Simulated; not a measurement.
# Timings for WH2O2F4: PBE0, CCSD(T) and more

WH2O2F4 has 9 atoms, and is taken here as neutral and with spin multiplicity 1. A run at the CCSD(T)/def2-SVP level (126 basis functions) needed 48 s, on 2 threads of a virtual AMD Turin (Zen 5). Every run below took under a minute.

Neighbour distances: W–F 1.87 to 2.48 Å, W–O 1.67 to 1.86 Å, F–H 0.94 Å, O–H 0.96 Å. Single points, run with an electronic-structure code. Settings: core potential. Each run used 2 threads of a virtual AMD Turin (Zen 5).

| Method | Basis | Energy (hartree) | Correlation energy (hartree) | HOMO–LUMO gap (eV) | Dipole (D) | Wall time | Notes |
| --- | --- | --- | --- | --- | --- | --- | --- |
| PBE0 | def2-SVPD (189 functions) | −617.43579 | – | 7.21 | 3.27 | 8.4 s | also forces |
| MP2 | def2-TZVPP (270 functions) | −617.53094 | −2.01698 | – | – | 9.9 s | 6 frozen orbitals |
| CCSD(T) | def2-SVP (126 functions) | −616.30902 | −1.53473 | – | – | 48 s | 6 frozen orbitals |

No ratio to PBE0/def2-SVPD is drawn for MP2/def2-TZVPP or CCSD(T)/def2-SVP, since the runs differ in settings.

The CCSD(T)/def2-SVP run was launched with `dft run input.yaml --threads 2 --pin off --max-ram 6090MiB --events-out events.jsonl --progress --plain --runs-dir runs`.

Each time is the wall time of a single run on a host shared with other jobs, which makes it rough. The times of the program are those of a development build of December 2026. Unless noted, its times include a search for a lower state from other starts. The results hold for the settings shown, and need not be converged.
